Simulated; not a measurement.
TeO: results and run times by method

TeO (SMILES O=[Te]) has 2 atoms, and is taken here as neutral and with spin multiplicity 1. A run at the CCSD(T)/def2-QZVPP level (139 basis functions) finished in 13 s, on 2 threads of an AMD EPYC 7R13 (Zen 3). Every run below took under a minute.

Neighbour distances: Te–O 1.81 Å. Single points, computed with an electronic-structure code. Settings: core potential. Each run used 2 threads of an AMD EPYC 7R13 (Zen 3).

Method     Basis                       Energy (hartree)  Correlation energy (hartree)  HOMO–LUMO gap (eV)  Dipole (D)  Wall time  Notes
LDA        def2-TZVPP (81 functions)   −342.27764        –                             –                   –           1.1 s
revPBE-D4  def2-TZVPP (81 functions)   −343.22852        –                             –                   –           1.6 s
B97M-V     def2-TZVPP (81 functions)   −343.16194        –                             –                   –           4.1 s
r²SCAN-D4  def2-TZVPP (81 functions)   −343.25957        –                             –                   2.72        2.3 s      also forces
HSE06-D4   def2-TZVPP (81 functions)   −343.11510        –                             0.57                –           2.2 s
LC-ωPBE    def2-TZVPP (81 functions)   −343.16890        –                             6.17                –           1.0 s
PBE0-D4    def2-TZVPP (81 functions)   −343.11987        –                             1.35                –           1.4 s
B2PLYP     def2-TZVPP (81 functions)   −342.97975        –                             –                   –           1.8 s      5 frozen orbitals
CCSD(T)    def2-TZVPP (81 functions)   −342.49270        −0.70463                      –                   –           5.0 s      5 frozen orbitals
CCSD(T)    def2-QZVPP (139 functions)  −342.66044        −0.86488                      –                   –           13 s       5 frozen orbitals

No ratio to LDA/def2-TZVPP is drawn for the higher levels, because of different settings or possibly different loads on the hosts. A busy host probably lengthened the run of HSE06-D4/def2-TZVPP.

The CCSD(T)/def2-QZVPP run was launched with:
    dft run in.yaml --threads 2 --pin off --events-out ev --progress --plain --max-ram 32768MiB --backend cpu

Times are wall-clock times, each measured once on a shared host, where other jobs can slow it. The times of the program are those of a development build of December 2026. Unless noted, its times include a search for a lower state from other starts. The results hold for the settings shown, and need not be converged.
